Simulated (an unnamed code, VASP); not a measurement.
# How long does r²SCAN take for CaWO4?

The system is a crystal of composition CaWO4. A relaxation of cell and atoms at the r²SCAN+rVV10 level (6 atoms, 6×6×8 k mesh) took 74 min in VASP, with 1 MPI rank on an AMD EPYC (Zen 5).

Starting cell: 6 atoms, space group Cmmm, edges of 5.044, 5.044 and 3.074 Å, angles of 90°, 90° and 92.2°, 13.02 Å³ per atom. Relaxation of cell and atoms, computed with VASP 6.6.1. Settings: plane waves to 660 eV with PAW (Ca_sv, O, W_sv); a 6×6×8 k mesh; no spin polarisation. r²SCAN+rVV10 took 74 min with 1 MPI rank on an AMD EPYC (Zen 5). Result: relaxed volume 13.08 Å³/atom, gap 1.84 eV.

The time of r²SCAN+rVV10 includes a first relaxation with PBE, which took 16 min.

Starting cell: 6 atoms, space group Cmmm, edges of 4.891, 4.891 and 3.277 Å, angles of 90°, 90° and 91.4°, 13.06 Å³ per atom. Relaxation of cell and atoms, run with the unnamed code. Settings: plane waves to 420 eV with PAW; a 4×4×6 k mesh; no spin polarisation; PBEsol. Result: relaxed volume 13.02 Å³/atom, gap 1.47 eV.

Each step of the r²SCAN+rVV10 run was launched with `mpirun -np 1 vasp_std > vasp.out`.

Times are wall-clock times, each measured once on a shared host, where other jobs can slow it. Gaps are read on the k mesh, which can miss the band edges. The results hold for the settings shown, and need not be converged.
